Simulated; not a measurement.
# C2H5NSi at 2 levels of theory: results, times and hardware

C2H5NSi has 9 atoms, and is taken here with a charge of +1 and with spin multiplicity 2. A run at the RPA@HSE06/ANO-RCC-VTZP level (194 basis functions) needed 17 s, on 2 threads of an Arm Neoverse V1. Every run below took under a minute.

Neighbour distances include: Si–N 1.72 Å, Si–C 1.81 Å, C–N 1.40 Å, C–C 1.33 Å. Single points, run with an electronic-structure code. Settings: unrestricted. Each one ran with 2 threads of an Arm Neoverse V1.

| Method | Basis | Energy (hartree) | Correlation energy (hartree) | Wall time | Notes |
| --- | --- | --- | --- | --- | --- |
| HSE06 | def2-TZVP (160 functions) | −422.86345 | – | 23 s | also forces |
| RPA@HSE06 | ANO-RCC-VTZP (194 functions) | −423.36477 | −0.95357 | 17 s | 8 frozen orbitals |

No ratio is drawn from the two times, since the runs differ in settings.

The RPA@HSE06/ANO-RCC-VTZP run was launched with `dft run in.yaml --threads 2 --pin off --events-out ev --progress --plain --max-ram 4352MiB`.

Each time is the wall time of a single run on a shared host, where other jobs can slow it. The program was a development build of December 2026, and later builds may differ in speed. Unless noted, its times include a search for a lower state from other starts. Results belong to these settings; their convergence is not shown here.
